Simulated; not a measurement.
# What PBEsol and HSE06 cost for NiSi127C128

The system is a supercell of composition NiSi127C128 with a charge of +1 per cell. A run at the HSE06 level (256 atoms, 1×1×1 shifted k mesh) finished in 7.1 min, on one NVIDIA GB200 GPU and 8 threads of an Arm Neoverse V2.

Cell: 256 atoms, edges of 12.312, 10.663 and 20.152 Å, angles of 90°, 10.33 Å³ per atom. Single point with forces, populations and analysis of states, run with an electronic-structure code. Settings: plane waves to 420 eV with PAW; a 1×1×1 shifted k mesh; spin-polarised; symmetry off. HSE06 took 7.1 min on one NVIDIA GB200 GPU and 8 threads of an Arm Neoverse V2. Result: largest force 0.227 eV/Å.

At one k point in this cell, the results of HSE06 may be off.

Starting cell: 256 atoms, edges of 12.312, 10.663 and 20.152 Å, angles of 90°, 10.33 Å³ per atom. Its atoms' positions may differ from those above. Relaxation of the atoms, run with an electronic-structure code. Further output: populations. Settings: plane waves to 420 eV with PAW; a 1×1×1 shifted k mesh; spin-polarised; symmetry off. PBEsol took 35 s on one NVIDIA GB200 GPU and 8 threads of an Arm Neoverse V2. Result: gap 0.19 eV, net moment 1.00 μB.

The HSE06 run was launched with `dft run in.yaml --threads 8 --pin off --max-ram 118750MiB --runs-dir r --events-out ev --progress --plain --backend cuda --devices 0, --max-vram 170GiB`.

Times are wall-clock times, each measured once on a host shared with other jobs, which makes it rough. Other jobs may have used the GPU too. The program was a development build of December 2026, and later builds may differ in speed. With spin, its times can include a search for a lower state. Gaps lie between the cell's highest filled and lowest empty level on the k mesh. Results belong to these settings; their convergence is not shown here.
